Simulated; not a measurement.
# CClO: results and run times by method

CClO (SMILES [C][O].[Cl]) has 3 atoms, and is taken here as neutral and with spin multiplicity 2. A geometry optimisation at the PBE0/def2-TZVP level (99 basis functions) finished in 3.4 min, on 1 thread of an Intel Xeon Platinum 8559C (Emerald Rapids).

Neighbour distances: C–O 1.13 Å. No bond of normal length joins CO and Cl, which come within 3.40 Å. Single points, run with an electronic-structure code. Settings: unrestricted. Hardware for each run: 1 thread of an Arm Neoverse V2.
- r²SCAN-D4 (def2-SVP, 46 functions; no search from other starts): 5.1 s; energy −573.12215 hartree
- HF (STO-3G, 19 functions): 0.26 s; energy −565.76683 hartree

No cost ratio is given, since the runs differ in settings.

Neighbour distances at the start: C–O 1.13 Å. No bond of normal length joins CO and Cl, which come within 3.18 Å. Geometry optimisation, run with an electronic-structure code. Settings: def2-TZVP (99 functions); unrestricted. PBE0 took 3.4 min on 1 thread of an Intel Xeon Platinum 8559C (Emerald Rapids). Result: energy −573.22903 hartree.

The PBE0/def2-TZVP run was launched with `dft run in.yaml --threads 1 --pin off --events-out ev --progress --plain --max-ram 2176MiB`.

Each time is the wall time of a single run on a host shared with other jobs, which makes it rough. The times of the program are those of a development build of December 2026. Unless noted, its times include a search for a lower state from other starts. Results belong to these settings; their convergence is not shown here.
